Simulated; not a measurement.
# SiTe2: results and run times by method

The system is a crystal of composition SiTe2. A relaxation of cell and atoms at the r²SCAN level (12 atoms, 6×6×6 k mesh) finished in 11 min, on 2 threads of an AMD EPYC 7R43 (Zen 3).

Starting cell: 12 atoms, space group Fddd, edges of 13.002, 10.909 and 8.489 Å, angles of 83.2°, 56.4° and 40.4°, 44.89 Å³ per atom. Relaxation of cell and atoms, run with an electronic-structure code. Settings: plane waves to 500 eV with PAW; a 6×6×6 k mesh; no spin polarisation. r²SCAN took 11 min on 2 threads of an AMD EPYC 7R43 (Zen 3). Result: relaxed volume 44.91 Å³/atom, no gap.

Starting cell: 12 atoms, space group Fddd, edges of 11.752, 10.392 and 7.082 Å, angles of 82.2°, 61.2° and 36.7°, 33.08 Å³ per atom. Relaxation of cell and atoms, computed with an electronic-structure code. Settings: plane waves to 420 eV with PAW; a 4×4×4 k mesh; no spin polarisation. LDA took 11 min on 2 threads of an AMD EPYC (Zen 3). Result: relaxed volume 42.46 Å³/atom, no gap.

The r²SCAN run was launched with `dft run input.yaml --threads 2 --pin off --max-ram 5120MiB --backend cpu --events-out ev --progress --plain --runs-dir out`.

Each time is the wall time of a single run on a host shared with other jobs, which makes it rough. The times of the program are those of a development build of December 2026. Results belong to these settings; their convergence is not shown here.
